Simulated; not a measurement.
The cost of calculations on HgO2

The system is a crystal of composition HgO2. A relaxation of cell and atoms at the r²SCAN level (3 atoms, 6×6×6 k mesh) took 1.9 min, on 1 thread of an Arm Neoverse V1.

Starting cell: 3 atoms, space group C2/m, edges of 3.528, 3.528 and 3.519 Å, angles of 101.6°, 101.6° and 101.4°, 13.58 Å³ per atom. Relaxations of cell and atoms, computed with an electronic-structure code. Settings: a 6×6×6 k mesh; no spin polarisation.

Method      Basis        Relaxed volume (Å³/atom)  Gap (eV)  Wall time  Hardware
PBE-D3(BJ)  PAW, 420 eV  15.77                     0.21      25 s       4 threads, Intel Xeon Platinum 8375C (Ice Lake)
r²SCAN      PAW, 500 eV  15.02                     0.73      1.9 min    1 thread, Arm Neoverse V1

No ratio is drawn from the two times, since the runs differ in hardware and settings.

The r²SCAN run was launched with:
    dft run input.yaml --threads 1 --pin off --max-ram 2560MiB --backend cpu --events-out ev --progress --plain --runs-dir out

Each time is the wall time of a single run on a shared host, where other jobs can slow it. The program was a development build of December 2026, and later builds may differ in speed. Gaps are read on the k mesh, which can miss the band edges. Results belong to these settings; their convergence is not shown here.
